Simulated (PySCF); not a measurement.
# What BLYP and B3LYP cost for C5H6F2

C5H6F2 (SMILES C=C(F)CC(=C)F) has 13 atoms, and is taken here as neutral and with spin multiplicity 1. An NMR calculation at the B3LYP/pcSseg-1 level (149 basis functions) took 13 s in PySCF, on 1 thread of an Arm Neoverse V2. Every run below took under a minute.

Neighbour distances: C–F 1.34 Å, C–C 1.33 to 1.50 Å, C–H 1.09 to 1.10 Å. NMR calculations, computed with PySCF 2.14.0 (with in-house routines). Settings: pcSseg-1 (149 functions); density fitting. Each run used 1 thread of an Arm Neoverse V2.

| Method | Mean C shielding (ppm) | Mean H shielding (ppm) | HOMO–LUMO gap (eV) | Wall time |
| --- | --- | --- | --- | --- |
| BLYP | 59.8 | 27.42 | 5.25 | 18 s |
| KT3 | 75.2 | 27.41 | 5.34 | 18 s |
| B3LYP | 62.6 | 27.36 | 7.03 | 13 s |
| BHandHLYP | 67.0 | 27.34 | 9.66 | 13 s |
| LC-ωPBE | 69.3 | 27.17 | 12.57 | 23 s |

With matching settings and hardware, B3LYP took about 0.73 times as long as BLYP. A ratio under one can come from fewer iterations or a quieter host.

Each time is the wall time of a single run on a shared host, where other jobs can slow it. Results belong to these settings; their convergence is not shown here.
